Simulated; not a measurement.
# AlAs3: results and run times by method

The system is a crystal of composition AlAs3. A relaxation of cell and atoms at the r²SCAN level (8 atoms, 4×4×4 k mesh) needed 83 s, on 1 thread of an Intel Xeon Platinum 8259CL (Cascade Lake). Every run below took under five minutes.

Starting cell: 8 atoms, space group Pm-3n, edges of 5.434 Å, angles of 90°, 20.06 Å³ per atom. Relaxations of cell and atoms, run with an electronic-structure code. Settings: no spin polarisation.
- PBE (plane waves to 420 eV with PAW; 8×8×8 mesh): 49 s on 1 thread of an Intel Xeon 6975P-C (Granite Rapids); relaxed volume 18.85 Å³/atom, no gap
- r²SCAN (plane waves to 500 eV with PAW; 4×4×4 mesh): 83 s on 1 thread of an Intel Xeon Platinum 8259CL (Cascade Lake); relaxed volume 18.70 Å³/atom, no gap

No cost ratio is given, since the runs differ in hardware and settings.

The r²SCAN run was launched with `dft run input.yaml --threads 1 --pin off --max-ram 2560MiB --backend cpu --events-out ev --progress --plain --runs-dir out`.

Times are wall-clock times, each measured once on a shared host, where other jobs can slow it. The program was a development build of December 2026, and later builds may differ in speed. The results hold for the settings shown, and need not be converged.
